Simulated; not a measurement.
# How long does CCSD(T) take for MgSiH2Cl?

MgSiH2Cl (SMILES [SiH2][Mg][Cl]) has 5 atoms, and is taken here as neutral and with spin multiplicity 2. A run at the CCSD(T)/def2-TZVPP level (144 basis functions) finished in 87 s, on 2 threads of an Arm Neoverse V1. Every run below took under five minutes.

Neighbour distances: Mg–Cl 2.19 Å, Mg–Si 2.50 Å, Si–H 1.49 Å. Single points, run with an electronic-structure code. Settings: def2-TZVPP (144 functions); unrestricted. Hardware for each run: 2 threads of an Arm Neoverse V1.

| Method | Energy (hartree) | Correlation energy (hartree) | Wall time | Notes |
| --- | --- | --- | --- | --- |
| PBE-D4 | −950.56337 | – | 2.6 s |  |
| r²SCAN-D4 | −950.94558 | – | 7.5 s |  |
| B3LYP-D4 | −951.09118 | – | 4.3 s |  |
| PBE0-D4 | −950.64985 | – | 4.4 s |  |
| ωB97M-V | −950.96140 | – | 16 s |  |
| CCSD(T) | −949.82710 | −0.54893 | 87 s | 11 frozen orbitals |

No ratio to PBE-D4 is drawn for the higher levels, because of different settings or searches for a lower state.

The CCSD(T) run was launched with `dft run in.yaml --threads 2 --pin off --events-out ev --progress --plain --max-ram 4352MiB`.

Each time is the wall time of a single run on a shared host, where other jobs can slow it. The times of the program are those of a development build of December 2026. Unless noted, its times include a search for a lower state from other starts. The results hold for the settings shown, and need not be converged.
